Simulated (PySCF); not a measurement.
C5H4F3O2: results and run times by method

C5H4F3O2 (SMILES O=C([O-])C=CCC(F)(F)F) has 14 atoms, and is taken here with a charge of −1 and with spin multiplicity 1. An NMR calculation at the PBE0/6-31++G** level (204 basis functions) finished in 30 s in PySCF, on 1 thread of an Arm Neoverse V1. Every run below took under a minute.

Neighbour distances: C–F 1.34 to 1.36 Å, C–O 1.24 Å, C–C 1.32 to 1.56 Å, C–H 1.08 to 1.09 Å. NMR calculations, computed with PySCF 2.14.0 (with in-house routines). Settings: density fitting. Each one ran with 1 thread of an Arm Neoverse V1.

Method    Basis                      Mean C shielding (ppm)  Mean H shielding (ppm)  HOMO–LUMO gap (eV)  Wall time
PBE0      6-31++G** (204 functions)  80.0                    27.17                   4.43                30 s
mPW1PW91  pcSseg-1 (190 functions)   60.4                    27.34                   5.32                30 s

No cost ratio is given, since the runs differ in settings.

Times are wall-clock times, each measured once on a host shared with other jobs, which makes it rough. The results hold for the settings shown, and need not be converged.
